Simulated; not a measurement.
# C3H7NO2Si at 2 levels of theory: results, times and hardware

C3H7NO2Si (SMILES C=C1CO[SiH](N)O1) has 14 atoms, and is taken here as neutral and with spin multiplicity 3, which need not be its ground state. A run at the PBE0/def2-SVPD level (206 basis functions) finished in 5.7 s, on 4 threads of an Arm Neoverse V2. Every run below took under ten seconds.

Neighbour distances include: Si–O 1.69 to 1.72 Å, Si–N 1.70 Å, C–O 1.37 to 1.42 Å, C–C 1.35 to 1.53 Å. Single point, computed with an electronic-structure code. Settings: def2-SVPD (206 functions); unrestricted. PBE0 took 5.7 s on 4 threads of an Arm Neoverse V2. Result: energy −612.37146 hartree.

Another geometry was used too. Neighbour distances include: Si–O 1.64 to 1.66 Å, Si–N 1.71 Å, C–O 1.35 to 1.40 Å, C–C 1.32 to 1.52 Å. Single point, computed with an electronic-structure code. Settings: def2-SVP (137 functions); unrestricted; no search from other starts. r²SCAN-D4 took 2.6 s on 4 threads of an Arm Neoverse V2. Result: energy −612.61756 hartree.

The PBE0/def2-SVPD run was launched with `dft run input.yaml --threads 4 --pin off --max-ram 7830MiB --events-out events.jsonl --progress --plain --runs-dir runs`.

Times are wall-clock times, each measured once on a shared host, where other jobs can slow it. The program was a development build of December 2026, and later builds may differ in speed. Unless noted, its times include a search for a lower state from other starts. The results hold for the settings shown, and need not be converged.
